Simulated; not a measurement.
Timings for Ta2Se: PBE and r²SCAN

The system is a crystal of composition Ta2Se. A run at the r²SCAN level (6 atoms, 12×12×4 k mesh) finished in 70 s, on 1 thread of an Arm Neoverse N1. Every run below took under five minutes.

Cell: 6 atoms, space group P6_3/mmc, edges of 3.205, 3.205 and 12.152 Å, angles of 90°, 90° and 120°, 18.02 Å³ per atom. Single points with forces and stress, computed with an electronic-structure code. Settings: a 12×12×4 k mesh; no spin polarisation. Each one ran with 1 thread of an Arm Neoverse N1.

Method  Basis        Gap (eV)  Pressure (GPa)  Largest force (eV/Å)  Wall time  Notes
PBE     PAW, 420 eV  none      0.0             0.002                 3.0 min    also bands on a path, DOS, Bader charges and populations
r²SCAN  PAW, 500 eV  none      −2.2            0.158                 70 s

No cost ratio is given, since the runs differ in settings.

The r²SCAN run was launched with:
    dft run input.yaml --threads 1 --pin off --max-ram 2560MiB --backend cpu --events-out ev --progress --plain --runs-dir out

Each time is the wall time of a single run on a host shared with other jobs, which makes it rough. The times of the program are those of a development build of December 2026. The results hold for the settings shown, and need not be converged.
